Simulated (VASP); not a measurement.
# Cr at 2 levels of theory: results, times and hardware

The system is a crystal of composition Cr. A run at the r²SCAN level (8 atoms, 4×4×4 k mesh) needed 6.8 min in VASP, with 1 MPI rank on an Intel Xeon Platinum 8488C (Sapphire Rapids). Every run below took under ten minutes.

Cell: 8 atoms, space group Pm-3n, edges of 4.734 Å, angles of 90°, 13.26 Å³ per atom. Single points with populations, run with VASP 6.6.1. Settings: plane waves to 520 eV with PAW (Cr_pv); a 4×4×4 k mesh; spin-polarised.

| Method | Gap (eV) | Pressure (GPa) | Wall time | Hardware |
| --- | --- | --- | --- | --- |
| PBEsol | none | −31.7 | 89 s | 1 MPI rank, Intel Xeon 6975P-C (Granite Rapids) |
| r²SCAN | none | −29.0 | 6.8 min | 1 MPI rank, Intel Xeon Platinum 8488C (Sapphire Rapids) |

No ratio is drawn from the two times, since the runs differ in hardware. The time of r²SCAN includes a first step with PBE, which took 84 s.

Each step of the r²SCAN run was launched with `mpirun -np 1 vasp_std > vasp.out`.

Each time is the wall time of a single run on a host shared with other jobs, which makes it rough. Some runs may not have reached the lowest state. Results belong to these settings; their convergence is not shown here.
